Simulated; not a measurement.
The cost of calculations on InHClF

InHClF has 4 atoms, and is taken here as neutral and with spin multiplicity 1. A run at the PBE0-D4/def2-SVP level needed 33 s, on 2 threads of an Arm Neoverse V1.

Neighbour distances at the start: In–F 2.00 Å, In–H 1.81 Å, Cl–H 1.34 Å. Geometry optimisation, computed with an electronic-structure code. Settings: def2-TZVP (124 functions); unrestricted; core potential. PBE took 36 s on 4 threads of an Arm Neoverse N1. Result: energy −750.65815 hartree, dipole 3.19 D.

Another geometry was used too. Neighbour distances: In–Cl 2.66 Å, In–F 2.36 Å, Cl–H 1.56 Å. The geometry need not be a minimum. Single point with forces, run with an electronic-structure code. Settings: def2-SVP; no search from other starts; core potential. PBE0-D4 took 33 s on 2 threads of an Arm Neoverse V1. Result: energy −750.35528 hartree.

The PBE0-D4/def2-SVP run was launched with:
    dft run in.yaml --threads 2 --pin off --events-out ev --progress --plain --max-ram 4352MiB

Times are wall-clock times, each measured once on a shared host, where other jobs can slow it. The times of the program are those of a development build of December 2026. Unless noted, its times include a search for a lower state from other starts. Results belong to these settings; their convergence is not shown here.
